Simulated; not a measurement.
# Timings for CH7AlBFSi: PBE, CCSD(T) and more

CH7AlBFSi has 12 atoms, and is taken here as neutral and with spin multiplicity 1. A run at the CCSD(T)/def2-TZVPP level (275 basis functions) needed 4.6 min, on 4 threads of an Arm Neoverse N1.

Neighbour distances include: Al–F 1.89 Å, Al–C 2.05 Å, B–Si 2.01 Å, C–F 1.54 Å. Single points, computed with an electronic-structure code. Hardware for each run: 4 threads of an Arm Neoverse N1.

| Method | Basis | Energy (hartree) | Correlation energy (hartree) | HOMO–LUMO gap (eV) | Dipole (D) | Wall time | Notes |
| --- | --- | --- | --- | --- | --- | --- | --- |
| PBE-D4 | def2-TZVPP (275 functions) | −698.49036 | – | 4.92 | 1.52 | 5.0 s | also forces |
| r²SCAN-D4 | def2-TZVPP (275 functions) | −698.83594 | – | 5.39 | 1.51 | 9.5 s | also forces |
| B3LYP-D4 | def2-TZVPP (275 functions) | −699.04429 | – | 6.62 | 1.52 | 9.5 s | also forces |
| PBE0-D4 | def2-TZVPP (275 functions) | −698.55457 | – | 7.01 | – | 6.0 s |  |
| ωB97X-V | def2-TZVPP (275 functions) | −698.83647 | – | 11.41 | – | 16 s |  |
| B2PLYP | def2-TZVPP (275 functions) | −698.60922 | – | – | – | 12 s | 13 frozen orbitals |
| MP2 | def2-QZVPP (521 functions) | −697.76817 | −0.79228 | – | – | 44 s | 13 frozen orbitals |
| CCSD(T) | def2-TZVPP (275 functions) | −697.77467 | −0.82279 | – | – | 4.6 min | 13 frozen orbitals |

With matching settings and hardware, r²SCAN-D4/def2-TZVPP took about 1.9 times as long as PBE-D4/def2-TZVPP, and B3LYP-D4/def2-TZVPP about 1.9 times. No ratio to PBE-D4/def2-TZVPP is drawn for the other higher levels, since the runs differ in settings.

The CCSD(T)/def2-TZVPP run was launched with `dft run in.yaml --threads 4 --pin off --events-out ev --progress --plain --max-ram 10444MiB`.

Times are wall-clock times, each measured once on a shared host, where other jobs can slow it. The program was a development build of December 2026, and later builds may differ in speed. Unless noted, its times include a search for a lower state from other starts. Results belong to these settings; their convergence is not shown here.
